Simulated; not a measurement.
# The cost of calculations on CH7BGaGeLi

CH7BGaGeLi has 12 atoms, and is taken here as neutral and with spin multiplicity 1. A run at the r²SCAN-D4/def2-SVP level (136 basis functions) finished in 9.9 s, on 2 threads of an AMD EPYC (Zen 3). Every run below took under a minute.

Neighbour distances include: Ge–C 1.96 Å, Ga–C 2.24 Å, Li–Ga 2.74 Å, B–C 1.49 Å. Single points, run with an electronic-structure code. Each one ran with 2 threads of an AMD EPYC (Zen 3).
- r²SCAN-D4 (def2-SVP, 136 functions; no search from other starts): 9.9 s; energy −4075.83962 hartree
- HF (STO-3G, 58 functions): 17 s; energy −4025.72843 hartree

No ratio is drawn from the two times, since the runs differ in settings.

The r²SCAN-D4/def2-SVP run was launched with `dft run input.yaml --threads 2 --pin off --max-ram 4350MiB --events-out events.jsonl --progress --plain --runs-dir runs`.

Times are wall-clock times, each measured once on a shared host, where other jobs can slow it. The program was a development build of December 2026, and later builds may differ in speed. Unless noted, its times include a search for a lower state from other starts. Results belong to these settings; their convergence is not shown here.
